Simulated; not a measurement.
# What LDA and CCSD(T) cost for MoHSO2Cl

MoHSO2Cl (SMILES [O]=[Mo]([OH])(=[S])[Cl]) has 6 atoms, and is taken here as neutral and with spin multiplicity 1. A run at the CCSD(T)/def2-TZVPP level (216 basis functions) finished in 2.9 min, on 4 threads of an Arm Neoverse V1. Every run below took under five minutes.

Neighbour distances: Mo–Cl 2.25 Å, Mo–S 2.10 Å, Mo–O 1.66 to 1.85 Å, O–H 0.96 Å. Single points, computed with an electronic-structure code. Settings: core potential. Each one ran with 4 threads of an Arm Neoverse V1.

| Method | Basis | Energy (hartree) | Correlation energy (hartree) | HOMO–LUMO gap (eV) | Dipole (D) | Wall time | Notes |
| --- | --- | --- | --- | --- | --- | --- | --- |
| LDA | def2-TZVPP (216 functions) | −1073.94223 | – | 2.89 | – | 1.2 s |  |
| revPBE-D4 | def2-TZVPP (216 functions) | −1077.84023 | – | 2.90 | – | 2.1 s |  |
| B97M-V | def2-TZVPP (216 functions) | −1077.68982 | – | 3.30 | – | 8.5 s |  |
| r²SCAN-D4 | def2-TZVPP (216 functions) | −1077.87372 | – | 3.19 | 2.60 | 6.0 s | also forces |
| BHLYP-D4 | def2-TZVPP (216 functions) | −1077.71705 | – | 6.68 | – | 4.0 s |  |
| HSE06-D4 | def2-TZVPP (216 functions) | −1077.46027 | – | 4.02 | – | 3.6 s |  |
| PBE0-D4 | def2-TZVPP (216 functions) | −1077.48171 | – | 4.79 | – | 3.4 s |  |
| B2PLYP | def2-TZVPP (216 functions) | −1077.52621 | – | – | – | 6.5 s | 12 frozen orbitals |
| MP2 | def2-QZVPP (365 functions) | −1076.69282 | −1.59257 | – | – | 17 s | 12 frozen orbitals |
| RPA@PBE | def2-TZVPP (216 functions) | −1077.06849 | −2.09116 | – | – | 5.5 s | 12 frozen orbitals |
| CCSD(T) | def2-TZVPP (216 functions) | −1076.55542 | −1.49141 | – | – | 2.9 min | 12 frozen orbitals |

With matching settings and hardware, B2PLYP/def2-TZVPP took about 5.2 times as long as LDA/def2-TZVPP, RPA@PBE/def2-TZVPP about 4.4 times and CCSD(T)/def2-TZVPP about 140 times. No ratio to LDA/def2-TZVPP is drawn for r²SCAN-D4/def2-TZVPP or MP2/def2-QZVPP, since the runs differ in settings.

The CCSD(T)/def2-TZVPP run was launched with `dft run in.yaml --threads 4 --pin off --events-out ev --progress --plain --max-ram 10444MiB`.

Times are wall-clock times, each measured once on a host shared with other jobs, which makes it rough. The program was a development build of December 2026, and later builds may differ in speed. Unless noted, its times include a search for a lower state from other starts. The results hold for the settings shown, and need not be converged.
